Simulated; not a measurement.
# Timings for TiAg: PBE and r²SCAN

The system is a crystal of composition TiAg. A run at the r²SCAN level (4 atoms, 8×12×8 k mesh) took 2.6 min, on 1 thread of an Intel Xeon Platinum 8488C (Sapphire Rapids).

Cell: 4 atoms, space group Pmma, edges of 4.698, 2.920 and 5.068 Å, angles of 90°, 17.38 Å³ per atom. Single points with forces, stress and populations, run with an electronic-structure code. Settings: an 8×12×8 k mesh; spin-polarised. Each run used 1 thread of an Intel Xeon Platinum 8488C (Sapphire Rapids).

| Method | Basis | Gap (eV) | Pressure (GPa) | Largest force (eV/Å) | Net moment (μB) | Wall time | Notes |
| --- | --- | --- | --- | --- | --- | --- | --- |
| PBE | PAW, 420 eV | none | 0.0 | 0.001 | 2.17 | 2.0 min | started from an earlier run; also bands on a path, DOS, Bader charges and fields on a grid |
| r²SCAN | PAW, 500 eV | none | −1.5 | 0.106 | 2.68 | 2.6 min |  |

No ratio is drawn from the two times, since the runs differ in settings.

The r²SCAN run was launched with `dft run input.yaml --threads 1 --pin off --max-ram 2560MiB --backend cpu --events-out ev --progress --plain --runs-dir out`.

Times are wall-clock times, each measured once on a host shared with other jobs, which makes it rough. The times of the program are those of a development build of December 2026. With spin, its times can include a search for a lower state. Some runs may not have reached the lowest state. The results hold for the settings shown, and need not be converged.
